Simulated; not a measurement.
# Timings for C54H38: PBE, PBE0 and more

C54H38 has 92 atoms, and is taken here with a charge of −1 and with spin multiplicity 2. A run at the PBE0-D4/def2-SVP level (946 basis functions) finished in 32 s, on one NVIDIA H100 GPU and 4 threads of an AMD EPYC 7R13 (Zen 3).

Neighbour distances: C–C 1.40 to 1.48 Å, C–H 1.10 Å. Single points, run with an electronic-structure code. Settings: def2-SVP (946 functions); unrestricted; no search from other starts; density fitting. Each one ran with one NVIDIA H100 GPU and 4 threads of an AMD EPYC 7R13 (Zen 3).
- PBE-D4 (started from an earlier run): 15 s; energy −2076.76837 hartree
- B97M-V (started from an earlier run): 22 s; energy −2079.38741 hartree
- PBE0-D4: 32 s; energy −2076.94116 hartree

No ratio to PBE-D4 is drawn for B97M-V or PBE0-D4, because of different settings or a start from an earlier run.

The PBE0-D4 run was launched with `dft run in.yaml --threads 4 --pin off --events-out ev --progress --plain --max-ram 66560MiB --backend cuda --devices 0, --max-vram 37GiB`.

Times are wall-clock times, each measured once on a host shared with other jobs, which makes it rough. Other jobs may have used the GPU too. The times of the program are those of a development build of December 2026. The results hold for the settings shown, and need not be converged.
